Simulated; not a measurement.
# Timings for CH2AlGaSi: HF and r²SCAN

CH2AlGaSi has 6 atoms, and is taken here as neutral and with spin multiplicity 1. A run at the r²SCAN-D4/def2-SVP level (92 basis functions) took 1.9 s, on 2 threads of an Arm Neoverse V1.

Neighbour distances include: Ga–C 2.11 Å, Al–Si 2.37 Å, Si–C 1.98 Å, Al–C 2.01 Å. Single points, run with an electronic-structure code. Each run used 2 threads of an Arm Neoverse V1.

| Method | Basis | Energy (hartree) | Wall time | Notes |
| --- | --- | --- | --- | --- |
| r²SCAN-D4 | def2-SVP (92 functions) | −2495.45789 | 1.9 s | no search from other starts |
| HF | STO-3G (43 functions) | −2463.83656 | 1.4 s |  |

No cost ratio is given, since the runs differ in settings.

The r²SCAN-D4/def2-SVP run was launched with `dft run input.yaml --threads 2 --pin off --max-ram 4350MiB --events-out events.jsonl --progress --plain --runs-dir runs`.

Times are wall-clock times, each measured once on a shared host, where other jobs can slow it. The program was a development build of December 2026, and later builds may differ in speed. Unless noted, its times include a search for a lower state from other starts. Results belong to these settings; their convergence is not shown here.
